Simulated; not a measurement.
# The cost of calculations on CH5AlGeSi

CH5AlGeSi has 9 atoms, and is taken here as neutral and with spin multiplicity 1. A run at the r²SCAN-D4/def2-SVP level (107 basis functions) needed 4.8 s, on 2 threads of an Intel Xeon at 2.5 GHz (Skylake/Cascade Lake). Every run below took under ten seconds.

Neighbour distances include: Al–Ge 2.89 Å, Ge–C 2.01 Å, Al–Si 2.39 Å, Si–C 1.95 Å. No bond of normal length joins CH4AlGeSi and H, which come within 2.03 Å. Single points, computed with an electronic-structure code. Hardware for each run: 2 threads of an Intel Xeon at 2.5 GHz (Skylake/Cascade Lake).
- r²SCAN-D4 (def2-SVP, 107 functions; no search from other starts): 4.8 s; energy −2649.40404 hartree
- HF (STO-3G, 46 functions): 0.95 s; energy −2616.50420 hartree

No ratio is drawn from the two times, since the runs differ in settings.

The r²SCAN-D4/def2-SVP run was launched with `dft run input.yaml --threads 2 --pin off --max-ram 4350MiB --events-out events.jsonl --progress --plain --runs-dir runs`.

Each time is the wall time of a single run on a host shared with other jobs, which makes it rough. The program was a development build of December 2026, and later builds may differ in speed. Unless noted, its times include a search for a lower state from other starts. Results belong to these settings; their convergence is not shown here.
